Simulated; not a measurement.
# The cost of calculations on BaBrF

The system is a crystal of composition BaBrF. A relaxation of cell and atoms at the r²SCAN+rVV10 level (6 atoms, 6×6×6 k mesh) finished in 3.5 min, on 2 threads of an Arm Neoverse N1. Every run below took under five minutes.

Starting cell: 6 atoms, space group R-3m, edges of 10.224 Å, angles of 25.8°, 29.73 Å³ per atom. Relaxation of cell and atoms, run with an electronic-structure code. Settings: plane waves to 500 eV with PAW; a 6×6×6 k mesh; no spin polarisation. r²SCAN+rVV10 took 3.5 min on 2 threads of an Arm Neoverse N1. Result: relaxed volume 29.60 Å³/atom, gap 4.84 eV.

Starting cell: 6 atoms, space group P1, edges of 10.284, 10.272 and 10.240 Å, angles of 26.1°, 25.5° and 25.8°, 30.06 Å³ per atom. Relaxation of cell and atoms, computed with an electronic-structure code. Settings: plane waves to 420 eV with PAW; a 4×4×4 k mesh; no spin polarisation. PBEsol took 88 s on 2 threads of an Arm Neoverse N1. Result: relaxed volume 29.83 Å³/atom, gap 4.61 eV.

The r²SCAN+rVV10 run was launched with `dft run input.yaml --threads 2 --pin off --max-ram 2211MiB --backend cpu --events-out ev --progress --plain --runs-dir out`.

Each time is the wall time of a single run on a host shared with other jobs, which makes it rough. The program was a development build of December 2026, and later builds may differ in speed. Gaps are read on the k mesh, which can miss the band edges. The results hold for the settings shown, and need not be converged.
